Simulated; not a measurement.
# How long does CCSD(T) take for CH12F2Ge2Si7?

CH12F2Ge2Si7 has 24 atoms, and is taken here as neutral and with spin multiplicity 1. A run at the CCSD(T)/def2-TZVP level (464 basis functions) finished in 98 s, on one NVIDIA H100 GPU and 4 threads of an AMD EPYC 7R13 (Zen 3). Every run below took under five minutes.

Neighbour distances include: Ge–Ge 2.73 Å, Ge–Si 2.37 Å, Ge–C 1.99 Å, Si–Si 2.34 to 2.36 Å. Single points, run with an electronic-structure code. Hardware for each run: one NVIDIA H100 GPU and 4 threads of an AMD EPYC 7R13 (Zen 3).

| Method | Basis | Energy (hartree) | Dipole (D) | Wall time | Notes |
| --- | --- | --- | --- | --- | --- |
| LDA | def2-TZVPP | −6409.62390 | 1.66 | 3.0 s | also forces |
| PBE-D4 | def2-TZVPP | −6423.81770 | 1.38 | 3.1 s | also forces |
| B97M-V | def2-TZVPP | −6424.31805 | 1.20 | 5.0 s | also forces |
| r²SCAN-D4 | def2-TZVPP | −6425.39565 | 1.59 | 3.6 s | also forces |
| B3LYP-D4 | def2-TZVPP | −6425.96235 | 1.79 | 3.6 s | also forces |
| PBE0-D4 | def2-TZVPP | −6424.11689 | 1.71 | 3.7 s | also forces |
| ωB97M-V | def2-TZVPP | −6425.21034 | 1.85 | 7.0 s | also forces |
| B2PLYP | def2-TZVPP | −6423.93016 | – | 5.1 s |  |
| MP2 | def2-TZVPP | −6419.16881 | – | 3.9 s |  |
| CCSD(T) | def2-TZVP (464 functions) | −6419.31979 | – | 98 s |  |

No ratio to PBE-D4/def2-TZVPP is drawn for the higher levels, because of different settings or a GPU on a shared host.

Times are wall-clock times, each measured once on a host shared with other jobs, which makes it rough. Other jobs may have used the GPU too. The times of the program are those of a development build of December 2026. Unless noted, its times include a search for a lower state from other starts. The results hold for the settings shown, and need not be converged.
